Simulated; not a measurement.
# How long does CCSD(T) take for H3Te?

H3Te has 4 atoms, and is taken here with a charge of +1 and with spin multiplicity 1. A run at the CCSD(T)/def2-QZVPP level (172 basis functions) finished in 8.5 s, on 1 thread of an Arm Neoverse V2. Every run below took under a minute.

Neighbour distances: Te–H 1.66 Å. Single points, run with an electronic-structure code. Settings: def2-QZVPP (172 functions); core potential. Hardware for each run: 1 thread of an Arm Neoverse V2.

| Method | Energy (hartree) | Correlation energy (hartree) | HOMO–LUMO gap (eV) | Wall time | Notes |
| --- | --- | --- | --- | --- | --- |
| BLYP | −269.45006 | – | – | 1.7 s |  |
| PBE | −269.49151 | – | 6.82 | 1.6 s |  |
| B97M-V | −269.50022 | – | – | 10 s |  |
| r²SCAN | −269.60587 | – | – | 3.4 s |  |
| HF | −268.44314 | – | – | 1.6 s | unrestricted |
| B3LYP | −269.59821 | – | – | 2.4 s |  |
| PBE0 | −269.51040 | – | 8.85 | 2.3 s |  |
| ωB97M-V | −269.45819 | – | 12.98 | 7.0 s |  |
| B2PLYP | −269.22515 | – | – | 4.5 s | 9 frozen orbitals |
| CCSD(T) | −268.63630 | −0.19316 | – | 8.5 s | 9 frozen orbitals |

At the same numerical settings on the same kind of machine, ωB97M-V took about 4.4 times as long as PBE, B2PLYP about 2.8 times and CCSD(T) about 5.3 times.

The CCSD(T) run was launched with `dft run in.yaml --threads 1 --pin off --events-out ev --progress --plain --max-ram 2393MiB`.

Times are wall-clock times, each measured once on a shared host, where other jobs can slow it. The times of the program are those of a development build of December 2026. Unless noted, its times include a search for a lower state from other starts. Results belong to these settings; their convergence is not shown here.
